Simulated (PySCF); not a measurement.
# How long does PBE0 take for CH8N2?

CH8N2 (SMILES CN.N) has 11 atoms, and is taken here as neutral and with spin multiplicity 1. An NMR calculation at the PBE0/pcSseg-2 level (220 basis functions) needed 21 s in PySCF, on 1 thread of an Intel Xeon Platinum 8488C (Sapphire Rapids). Every run below took under a minute.

Neighbour distances: C–N 1.45 Å, N–H 1.01 to 1.02 Å, C–H 1.09 to 1.10 Å. No bond of normal length joins NH3 and CH5N, which come within 2.24 Å. NMR calculation with field gradients, run with PySCF 2.14.0 (with in-house routines). Settings: pcSseg-2 (220 functions); density fitting. PBE0 took 21 s on 1 thread of an Intel Xeon Platinum 8488C (Sapphire Rapids). Result: mean C shielding 153.7 ppm, mean H shielding 30.15 ppm, HOMO–LUMO gap 6.45 eV.

Another geometry was used too. Neighbour distances: C–N 1.45 Å, N–H 1.01 to 1.02 Å, C–H 1.10 to 1.11 Å. No bond of normal length joins NH3 and CH5N, which come within 2.22 Å. TDDFT calculation with polarisability, computed with PySCF 2.14.0 (with in-house routines). Settings: def2-SVPD (124 functions); density fitting. CAM-B3LYP (6 singlets and 2 triplets) took 12 s on 1 thread of an Arm Neoverse V1. Result: lowest singlet excitation 5.98 eV, HOMO–LUMO gap 8.78 eV.

Each time is the wall time of a single run on a host shared with other jobs, which makes it rough. The results hold for the settings shown, and need not be converged.
